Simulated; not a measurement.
# Timings for C15H17B3: PBE, PBE0 and more

C15H17B3 has 35 atoms, and is taken here with a charge of +1 and with spin multiplicity 2. A run at the PBE0-D4/def2-TZVP level (660 basis functions) needed 19 s, on one NVIDIA H100 GPU and 2 threads of an AMD EPYC 7R13 (Zen 3).

Neighbour distances: C–C 1.38 to 1.47 Å, B–C 1.56 to 1.63 Å, C–H 1.10 to 1.12 Å. Single points, run with an electronic-structure code. Settings: def2-TZVP (660 functions); unrestricted; no search from other starts; density fitting. Each run used one NVIDIA H100 GPU and 2 threads of an AMD EPYC 7R13 (Zen 3).

| Method | Energy (hartree) | Wall time | Notes |
| --- | --- | --- | --- |
| LDA | −650.03381 | 13 s | started from an earlier run |
| PBE-D4 | −655.41721 | 12 s | started from an earlier run |
| PBE0-D4 | −655.49040 | 19 s |  |

No ratio to PBE-D4 is drawn for PBE0-D4, since the runs differ in settings. ⟨S²⟩ of the unrestricted determinant reaches 0.99, against 0.75 for a pure spin state.

The PBE0-D4 run was launched with `dft run in.yaml --threads 2 --pin off --events-out ev --progress --plain --max-ram 32768MiB --backend cuda --devices 0, --max-vram 18GiB`.

Times are wall-clock times, each measured once on a host shared with other jobs, which makes it rough. Other jobs may have used the GPU too. The program was a development build of December 2026, and later builds may differ in speed. The results hold for the settings shown, and need not be converged.
